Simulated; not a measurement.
C4CuN4: results and run times by method

C4CuN4 has 9 atoms, and is taken here with a charge of −1 and with spin multiplicity 1. A run at the CCSD(T)/def2-SVPD level (194 basis functions) took 35 s, on 4 threads of an Intel Xeon 6975P-C (Granite Rapids), building on an earlier run. Every run below took under a minute.

Neighbour distances: Cu–C 1.88 Å, C–N 1.17 Å. Single points, run with an electronic-structure code. Settings: no search from other starts. Each one ran with 4 threads of an Intel Xeon 6975P-C (Granite Rapids).

Method     Basis                       Energy (hartree)  Correlation energy (hartree)  HOMO–LUMO gap (eV)  Wall time  Notes
BLYP-D4    def2-TZVPD (344 functions)  −2012.19991       –                             3.36                3.8 s      started from an earlier run
PBE-D4     def2-TZVPD (344 functions)  −2011.48295       –                             3.43                3.1 s      started from an earlier run
r²SCAN-D4  def2-TZVPD (344 functions)  −2011.92978       –                             3.63                4.8 s      started from an earlier run
HF         6-31G (99 functions)        −2007.74958       –                             13.25               0.55 s
B3LYP-D4   6-31G (99 functions)        −2011.64824       –                             5.32                1.1 s
HSE06-D4   def2-TZVPD (344 functions)  −2011.41637       –                             4.81                6.5 s      started from an earlier run
PBE0-D4    def2-TZVPD (344 functions)  −2011.43836       –                             5.59                9.0 s      started from an earlier run; also forces
MP2        def2-TZVPD (344 functions)  −2010.16616       −1.85197                      –                   10 s       17 frozen orbitals; started from an earlier run
RPA@PBE    def2-TZVPD (344 functions)  −2010.85057       −2.68352                      –                   9.5 s      17 frozen orbitals; started from an earlier run
CCSD(T)    def2-SVPD (194 functions)   −2009.26153       −1.60655                      –                   35 s       17 frozen orbitals; started from an earlier run

No ratio to PBE-D4/def2-TZVPD is drawn for the higher levels, because of different settings or a start from an earlier run.

The CCSD(T)/def2-SVPD run was launched with:
    dft run in.yaml --threads 4 --pin off --events-out ev --progress --plain --max-ram 4787MiB

Times are wall-clock times, each measured once on a host shared with other jobs, which makes it rough. The program was a development build of December 2026, and later builds may differ in speed. Results belong to these settings; their convergence is not shown here.
